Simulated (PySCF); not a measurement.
# Timings for C17H14O: PBE, B3LYP and more

C17H14O (SMILES O=C(C=Cc1ccccc1)C=Cc1ccccc1) has 32 atoms, and is taken here as neutral and with spin multiplicity 1. An NMR calculation at the B3LYP/pcSseg-1 level (376 basis functions) finished in 3.3 min in PySCF, on 1 thread of an Intel Xeon Platinum 8375C (Ice Lake).

Neighbour distances: C–O 1.22 Å, C–C 1.34 to 1.47 Å, C–H 1.08 Å. NMR calculations, computed with PySCF 2.14.0 (with in-house routines). Settings: pcSseg-1 (376 functions); density fitting. Each run used 1 thread of an Intel Xeon Platinum 8375C (Ice Lake).

| Method | Mean C shielding (ppm) | Mean H shielding (ppm) | HOMO–LUMO gap (eV) | Wall time |
| --- | --- | --- | --- | --- |
| PBE | 44.3 | 23.97 | 2.26 | 4.7 min |
| B3LYP | 40.9 | 24.17 | 3.90 | 3.3 min |
| PBE0 | 46.4 | 23.91 | 4.24 | 6.5 min |

No ratio to PBE is drawn for B3LYP or PBE0, because of possibly different loads on the hosts. A busy host probably lengthened the run of PBE0.

Times are wall-clock times, each measured once on a shared host, where other jobs can slow it. Results belong to these settings; their convergence is not shown here.
